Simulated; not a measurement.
# Timings for C5H8S: r²SCAN, CCSD(T) and more

C5H8S (SMILES C#CC(S)CC) has 14 atoms, and is taken here as neutral and with spin multiplicity 1. A run at the CCSD(T)/def2-SVP level (128 basis functions) needed 56 s, on 2 threads of an AMD EPYC (Zen 3). Every run below took under a minute.

Neighbour distances: C–S 1.86 Å, C–C 1.21 to 1.54 Å, S–H 1.35 Å, C–H 1.07 to 1.10 Å. Single points, run with an electronic-structure code. Hardware for each run: 2 threads of an AMD EPYC (Zen 3).
- MP2 (def2-TZVPP, 309 functions; 10 frozen orbitals): 30 s; energy −592.54554 hartree, correlation energy −1.00448 hartree
- CCSD(T) (def2-SVP, 128 functions; 10 frozen orbitals): 56 s; energy −592.10025 hartree, correlation energy −0.91001 hartree

No cost ratio is given, since the runs differ in settings.

Another geometry was used too. Neighbour distances: C–S 1.85 Å, C–C 1.20 to 1.53 Å, S–H 1.33 Å, C–H 1.05 to 1.09 Å. Single point, run with an electronic-structure code. Settings: def2-SVP (128 functions); no search from other starts. r²SCAN-D4 took 6.6 s on 2 threads of an AMD EPYC (Zen 3). Result: energy −593.04488 hartree, HOMO–LUMO gap 5.42 eV.

The CCSD(T)/def2-SVP run was launched with `dft run input.yaml --threads 2 --pin off --max-ram 5220MiB --events-out events.jsonl --progress --plain --runs-dir runs`.

Times are wall-clock times, each measured once on a shared host, where other jobs can slow it. The times of the program are those of a development build of December 2026. Unless noted, its times include a search for a lower state from other starts. The results hold for the settings shown, and need not be converged.
